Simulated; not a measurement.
# The cost of calculations on C4H5FGeO

C4H5FGeO (SMILES FC1=[CH][GeH2][CH]=CO1) has 12 atoms, and is taken here as neutral and with spin multiplicity 1. A run at the CCSD(T)/def2-SVP level (141 basis functions) needed 35 s, on 4 threads of an Arm Neoverse V1.

Neighbour distances include: Ge–C 1.92 to 1.93 Å, C–F 1.33 Å, C–O 1.34 to 1.37 Å, C–C 1.34 Å. Single points, run with an electronic-structure code. Each one ran with 4 threads of an Arm Neoverse V1.

| Method | Basis | Energy (hartree) | Correlation energy (hartree) | Wall time | Notes |
| --- | --- | --- | --- | --- | --- |
| MP2 | def2-TZVPP (304 functions) | −2405.49166 | −1.35623 | 8.4 s | 15 frozen orbitals |
| CCSD(T) | def2-SVP (141 functions) | −2404.66069 | −1.17765 | 35 s | 15 frozen orbitals |

No cost ratio is given, since the runs differ in settings.

Another geometry was used too. Neighbour distances include: Ge–C 1.93 Å, C–F 1.35 Å, C–O 1.34 to 1.36 Å, C–C 1.33 Å. Single point, run with an electronic-structure code. Settings: def2-SVP (141 functions); no search from other starts. r²SCAN-D4 took 2.8 s on 4 threads of an Arm Neoverse V1. Result: energy −2406.77185 hartree.

The CCSD(T)/def2-SVP run was launched with `dft run input.yaml --threads 4 --pin off --max-ram 7830MiB --events-out events.jsonl --progress --plain --runs-dir runs`.

Times are wall-clock times, each measured once on a shared host, where other jobs can slow it. The times of the program are those of a development build of December 2026. Unless noted, its times include a search for a lower state from other starts. Results belong to these settings; their convergence is not shown here.
